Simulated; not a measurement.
# How long does CCSD(T) take for C5H8O?

C5H8O (SMILES C#COC(C)C) has 14 atoms, and is taken here as neutral and with spin multiplicity 1. A run at the CCSD(T)/def2-TZVPP level (298 basis functions) finished in 18 min, on 4 threads of an Arm Neoverse V1.

Neighbour distances: C–O 1.29 to 1.46 Å, C–C 1.20 to 1.51 Å, C–H 1.06 to 1.10 Å. Single points, run with an electronic-structure code. Each run used 4 threads of an Arm Neoverse V1.

| Method | Basis | Energy (hartree) | Correlation energy (hartree) | HOMO–LUMO gap (eV) | Dipole (D) | Wall time | Notes |
| --- | --- | --- | --- | --- | --- | --- | --- |
| LDA | def2-TZVPP (298 functions) | −268.21575 | – | 5.86 | – | 1.6 s |  |
| BLYP-D4 | def2-TZVPP (298 functions) | −270.50079 | – | 5.69 | – | 2.8 s |  |
| B97M-V | def2-TZVPP (298 functions) | −270.57021 | – | 6.27 | – | 13 s |  |
| r²SCAN-D4 | def2-TZVPP (298 functions) | −270.42976 | – | 6.62 | 2.35 | 6.5 s | also forces |
| HSE06-D4 | def2-TZVPP (298 functions) | −270.25546 | – | 7.16 | – | 4.1 s |  |
| PBE0-D4 | def2-TZVPP (298 functions) | −270.27132 | – | 7.94 | – | 3.8 s |  |
| r²SCAN0-D4 | def2-TZVPP (298 functions) | −270.39842 | – | 8.58 | – | 6.0 s |  |
| B2PLYP | def2-TZVPP (298 functions) | −270.35824 | – | – | – | 8.0 s | 6 frozen orbitals |
| MP2 | def2-QZVPP (582 functions) | −270.02085 | −1.12888 | – | – | 41 s | 6 frozen orbitals |
| RPA@PBE | def2-TZVPP (298 functions) | −270.53156 | −1.71188 | – | – | 8.0 s | 6 frozen orbitals |
| CCSD(T) | def2-TZVPP (298 functions) | −270.02560 | −1.14574 | – | – | 18 min | 6 frozen orbitals |

At the same numerical settings on the same kind of machine, B2PLYP/def2-TZVPP took about 4.9 times as long as LDA/def2-TZVPP, RPA@PBE/def2-TZVPP about 4.9 times and CCSD(T)/def2-TZVPP about 670 times. No ratio to LDA/def2-TZVPP is drawn for r²SCAN-D4/def2-TZVPP or MP2/def2-QZVPP, since the runs differ in settings.

Neighbour distances at the start: C–O 1.30 to 1.48 Å, C–C 1.22 to 1.52 Å, C–H 1.08 to 1.11 Å. Geometry optimisations, computed with an electronic-structure code.

| Method | Basis | Energy (hartree) | Dipole (D) | Wall time | Hardware |
| --- | --- | --- | --- | --- | --- |
| PBE-D4 | def2-SVP (124 functions) | −269.94523 | 2.33 | 28 s | 1 thread, Arm Neoverse V2 |
| r²SCAN-D4 | def2-SVP (124 functions) | −270.11898 | 2.44 | 77 s | 1 thread, Arm Neoverse V2 |
| PBE0-D4 | def2-TZVP (234 functions) | −270.26870 | 2.29 | 40 s | 4 threads, Arm Neoverse V1 |

No ratio to PBE-D4/def2-SVP is drawn for r²SCAN-D4/def2-SVP or PBE0-D4/def2-TZVP, because of different hardware or settings or possibly different numbers of steps.

The CCSD(T)/def2-TZVPP run was launched with `dft run in.yaml --threads 4 --pin off --events-out ev --progress --plain --max-ram 10444MiB`.

Each time is the wall time of a single run on a shared host, where other jobs can slow it. The times of the program are those of a development build of December 2026. Unless noted, its times include a search for a lower state from other starts. The results hold for the settings shown, and need not be converged.
